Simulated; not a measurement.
Timings for Li3Mg: PBE and r²SCAN

The system is a crystal of composition Li3Mg. A run at the r²SCAN level (4 atoms, 12×12×12 k mesh) finished in 62 s, on 1 thread of an Intel Xeon Platinum 8488C (Sapphire Rapids).

Cell: 4 atoms, space group I4/mmm, edges of 5.255 Å, angles of 131.5°, 131.5° and 71°, 19.92 Å³ per atom. Single points with forces and stress, computed with an electronic-structure code. Settings: no spin polarisation.

Method  Basis        k mesh    Gap (eV)  Pressure (GPa)  Wall time  Hardware                                               Notes
PBE     PAW, 420 eV  14×14×14  none      0.3             86 s       1 thread, AMD EPYC 7R43 (Zen 3)                        also analysis of states
r²SCAN  PAW, 500 eV  12×12×12  none      0.6             62 s       1 thread, Intel Xeon Platinum 8488C (Sapphire Rapids)  also Bader charges and fields on a grid

No cost ratio is given, since the runs differ in hardware and settings. A busy host probably lengthened the run of r²SCAN.

The r²SCAN run was launched with:
    dft run input.yaml --threads 1 --pin off --max-ram 2560MiB --backend cpu --events-out ev --progress --plain --runs-dir out

Each time is the wall time of a single run on a shared host, where other jobs can slow it. The program was a development build of December 2026, and later builds may differ in speed. Results belong to these settings; their convergence is not shown here.
